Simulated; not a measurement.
What PBE and CCSD(T) cost for C2H6BClO

C2H6BClO has 11 atoms, and is taken here as neutral and with spin multiplicity 1. A run at the CCSD(T)/def2-TZVPP level (250 basis functions) finished in 3.5 min, on 4 threads of an Intel Xeon at 2.5 GHz.

Neighbour distances include: B–Cl 1.79 Å, C–O 1.42 Å, B–O 1.34 Å, B–C 1.56 Å. The geometry need not be a minimum. Single points, run with an electronic-structure code. Each run used 4 threads of an Intel Xeon at 2.5 GHz.

Method     Basis                       Energy (hartree)  Correlation energy (hartree)  HOMO–LUMO gap (eV)  Wall time  Notes
LDA        def2-TZVPP (250 functions)  −637.21632        –                             –                   9.1 s
PBE-D4     def2-TZVPP (250 functions)  −639.86310        –                             –                   10 s
B97M-V     def2-TZVPP (250 functions)  −640.15509        –                             –                   19 s
r²SCAN-D4  def2-TZVPP (250 functions)  −640.14898        –                             –                   9.6 s
HF         STO-3G (35 functions)       −631.22356        –                             –                   1.3 s
B3LYP-D4   def2-TZVPP (250 functions)  −640.31951        –                             –                   12 s
PBE0-D4    def2-TZVPP (250 functions)  −639.92098        –                             8.92                13 s
ωB97M-V    def2-TZVPP (250 functions)  −640.17780        –                             –                   24 s
PBE-QIDH   def2-TZVPP (250 functions)  −639.80815        –                             –                   27 s       9 frozen orbitals
MP2        def2-QZVPP (478 functions)  −639.42552        −0.94115                      –                   74 s       9 frozen orbitals
RPA@PBE    def2-TZVPP (250 functions)  −639.84653        −1.43683                      –                   21 s       9 frozen orbitals
CCSD(T)    def2-TZVPP (250 functions)  −639.42073        −0.95754                      –                   3.5 min    9 frozen orbitals

At the same numerical settings on the same kind of machine, CCSD(T)/def2-TZVPP took about 11 times as long as B97M-V/def2-TZVPP. No ratio to B97M-V/def2-TZVPP is drawn for the other higher levels, because of different settings or possibly different loads on the hosts.

The CCSD(T)/def2-TZVPP run was launched with:
    dft run in.yaml --threads 4 --pin off --events-out ev --progress --plain --max-ram 9574MiB

Times are wall-clock times, each measured once on a host shared with other jobs, which makes it rough. The program was a development build of December 2026, and later builds may differ in speed. Unless noted, its times include a search for a lower state from other starts. The results hold for the settings shown, and need not be converged.
